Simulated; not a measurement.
# How long does CCSD(T) take for C5H4BrNO2?

C5H4BrNO2 (SMILES N#CC1(CBr)COC1=O) has 13 atoms, and is taken here as neutral and with spin multiplicity 1. A run at the CCSD(T)/def2-SVP level (164 basis functions) took 2.0 min, on 2 threads of an Intel Xeon at 2.7 GHz.

Neighbour distances include: C–Br 1.96 Å, C–O 1.18 to 1.46 Å, C–N 1.16 Å, C–C 1.46 to 1.57 Å. Single points, computed with an electronic-structure code. Each run used 2 threads of an Intel Xeon at 2.7 GHz.

| Method | Basis | Energy (hartree) | Correlation energy (hartree) | Wall time | Notes |
| --- | --- | --- | --- | --- | --- |
| MP2 | def2-TZVPP (352 functions) | −2970.09443 | −1.71686 | 27 s | 17 frozen orbitals |
| CCSD(T) | def2-SVP (164 functions) | −2969.08535 | −1.48656 | 2.0 min | 17 frozen orbitals |

No cost ratio is given, since the runs differ in settings.

Another geometry was used too. Neighbour distances include: C–Br 1.96 Å, C–O 1.18 to 1.44 Å, C–N 1.14 Å, C–C 1.44 to 1.55 Å. Single point, computed with an electronic-structure code. Settings: def2-SVP (164 functions); no search from other starts. r²SCAN-D4 took 4.2 s on 2 threads of an Intel Xeon at 2.7 GHz. Result: energy −2971.42339 hartree, HOMO–LUMO gap 5.38 eV.

The CCSD(T)/def2-SVP run was launched with `dft run input.yaml --threads 2 --pin off --max-ram 5220MiB --events-out events.jsonl --progress --plain --runs-dir runs`.

Times are wall-clock times, each measured once on a shared host, where other jobs can slow it. The program was a development build of December 2026, and later builds may differ in speed. Unless noted, its times include a search for a lower state from other starts. The results hold for the settings shown, and need not be converged.
